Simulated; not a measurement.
Cd2S2 at 3 levels of theory: results, times and hardware

Cd2S2 has 4 atoms, and is taken here with a charge of +1 and with spin multiplicity 2. A run at the PBE0-D4/def2-TZVP level (154 basis functions) needed 19 s, on 2 threads of an Arm Neoverse V2, building on an earlier run. Every run below took under a minute.

Neighbour distances: Cd–Cd 2.77 Å, Cd–S 2.46 Å. Single points, run with an electronic-structure code. Settings: def2-TZVP (154 functions); unrestricted; no search from other starts; core potential; started from an earlier run. Hardware for each run: 2 threads of an Arm Neoverse V2.

Method     Energy (hartree)  Wall time
PBE-D4     −1131.37953       5.5 s
r²SCAN-D4  −1131.76300       16 s
PBE0-D4    −1131.41005       19 s

No ratio to PBE-D4 is drawn for r²SCAN-D4 or PBE0-D4, because of a start from an earlier run.

The PBE0-D4 run was launched with:
    dft run in.yaml --threads 2 --pin off --events-out ev --progress --plain --max-ram 4352MiB

Times are wall-clock times, each measured once on a host shared with other jobs, which makes it rough. The times of the program are those of a development build of December 2026. Results belong to these settings; their convergence is not shown here.
